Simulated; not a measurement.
# What PBE and r²SCAN cost for LuPb2S3I

The system is a crystal of composition LuPb2S3I. A run at the r²SCAN level (7 atoms, 10×10×4 k mesh) needed 75 s, on 1 thread of an Intel Xeon Platinum 8375C (Ice Lake).

Cell: 7 atoms, space group P4/mmm, edges of 4.059, 4.059 and 12.732 Å, angles of 90°, 29.97 Å³ per atom. Single points with forces and stress, run with an electronic-structure code. Settings: no spin polarisation. Each one ran with 1 thread of an Intel Xeon Platinum 8375C (Ice Lake).
- PBE (plane waves to 420 eV with PAW; 6×6×2 mesh): 16 s; gap 0.14 eV, pressure −0.1 GPa, largest force 0.047 eV/Å
- r²SCAN (plane waves to 500 eV with PAW; 10×10×4 mesh): 75 s; gap 0.27 eV, pressure −0.9 GPa, largest force 0.043 eV/Å

No ratio is drawn from the two times, since the runs differ in settings.

The r²SCAN run was launched with `dft run input.yaml --threads 1 --pin off --max-ram 2560MiB --backend cpu --events-out ev --progress --plain --runs-dir out`.

Each time is the wall time of a single run on a shared host, where other jobs can slow it. The times of the program are those of a development build of December 2026. Gaps are read on the k mesh, which can miss the band edges. The results hold for the settings shown, and need not be converged.
